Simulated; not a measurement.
# AlH3TeS at 6 levels of theory: results, times and hardware

AlH3TeS has 6 atoms, and is taken here as neutral and with spin multiplicity 1. A run at the CCSD(T)/def2-TZVPP level (176 basis functions) finished in 59 s, on 2 threads of an Arm Neoverse V1.

Neighbour distances: Al–Te 2.69 Å, Te–H 1.66 Å, S–H 1.34 to 1.35 Å. No bond of normal length joins H2S and AlHTe, which come within 2.84 Å. Single points, run with an electronic-structure code. Settings: def2-TZVPP (176 functions); core potential. Each run used 2 threads of an Arm Neoverse V1.
- PBE-D4: 2.4 s; energy −910.17025 hartree
- r²SCAN-D4: 5.5 s; energy −910.52581 hartree
- B3LYP-D4: 2.8 s; energy −910.62487 hartree
- PBE0-D4: 3.1 s; energy −910.24167 hartree, HOMO–LUMO gap 4.13 eV
- ωB97M-V: 10 s; energy −910.40707 hartree
- CCSD(T) (14 frozen orbitals): 59 s; energy −908.98743 hartree, correlation energy −0.75965 hartree

On like hardware and at like settings, r²SCAN-D4 took about 2.3 times as long as PBE-D4, ωB97M-V about 4.2 times and CCSD(T) about 25 times.

The CCSD(T) run was launched with `dft run in.yaml --threads 2 --pin off --events-out ev --progress --plain --max-ram 4352MiB`.

Times are wall-clock times, each measured once on a shared host, where other jobs can slow it. The times of the program are those of a development build of December 2026. Unless noted, its times include a search for a lower state from other starts. The results hold for the settings shown, and need not be converged.
